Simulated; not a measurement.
What r²SCAN and CCSD(T) cost for BSiHIF

BSiHIF (SMILES FB[Si]I) has 5 atoms, and is taken here as neutral and with spin multiplicity 1. A run at the CCSD(T)/def2-TZVP level (155 basis functions) finished in 1.7 min, on 1 thread of an Arm Neoverse V2. Every run below took under five minutes.

Neighbour distances: Si–I 2.50 Å, B–Si 2.05 Å, B–F 1.33 Å, B–H 1.22 Å. Single points, run with an electronic-structure code. Settings: core potential. Each one ran with 1 thread of an Arm Neoverse V2.

Method   Basis                       Energy (hartree)  Correlation energy (hartree)  HOMO–LUMO gap (eV)  Dipole (D)  Wall time  Notes
PBE0     def2-TZVPD (188 functions)  −712.34254        –                             3.25                1.01        10 s       also forces
CCSD(T)  def2-TZVP (155 functions)   −711.34201        −0.95366                      –                   –           1.7 min    11 frozen orbitals

No ratio is drawn from the two times, since the runs differ in settings.

Another geometry was used too. Neighbour distances: Si–I 2.51 Å, B–Si 1.95 Å, B–F 1.33 Å, B–H 1.18 Å. Single point, run with an electronic-structure code. Settings: def2-SVP (77 functions); no search from other starts; core potential. r²SCAN-D4 took 2.2 s on 1 thread of an Arm Neoverse V2. Result: energy −712.33587 hartree.

The CCSD(T)/def2-TZVP run was launched with:
    dft run input.yaml --threads 1 --pin off --max-ram 2610MiB --events-out events.jsonl --progress --plain --runs-dir runs

Times are wall-clock times, each measured once on a host shared with other jobs, which makes it rough. The times of the program are those of a development build of December 2026. Unless noted, its times include a search for a lower state from other starts. Results belong to these settings; their convergence is not shown here.
